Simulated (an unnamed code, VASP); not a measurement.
# How long does r²SCAN take for Zr3Pb2?

The system is a crystal of composition Zr3Pb2. A relaxation of cell and atoms at the r²SCAN level (10 atoms, 12×12×2 k mesh) needed 2.8 min in the unnamed code, on 2 threads of a virtual AMD Turin (Zen 5).

Starting cell: 10 atoms, space group P6_3/mmc, edges of 3.265, 3.265 and 26.397 Å, angles of 90°, 90° and 120°, 24.37 Å³ per atom. Relaxation of cell and atoms, computed with the unnamed code. Further output: fields on a grid. Settings: plane waves to 500 eV with PAW; a 12×12×2 k mesh; no spin polarisation. r²SCAN took 2.8 min on 2 threads of a virtual AMD Turin (Zen 5). Result: relaxed volume 24.34 Å³/atom, no gap.

Starting cell: 10 atoms, space group P6_3/mmc, edges of 3.224, 3.224 and 26.186 Å, angles of 90°, 90° and 120°, 23.57 Å³ per atom. Relaxation of cell and atoms, run with VASP 6.6.1. Settings: plane waves to 500 eV with PAW (Pb_d, Zr_sv); a 12×12×2 k mesh; no spin polarisation; PBEsol with 1 MPI rank on an Intel Xeon. Result: relaxed volume 23.55 Å³/atom, no gap.

The r²SCAN run was launched with `dft run input.yaml --threads 2 --pin off --max-ram 5120MiB --backend cpu --events-out ev --progress --plain --runs-dir out`.

Times are wall-clock times, each measured once on a shared host, where other jobs can slow it. The times of the unnamed code are those of a development build of December 2026. The results hold for the settings shown, and need not be converged.
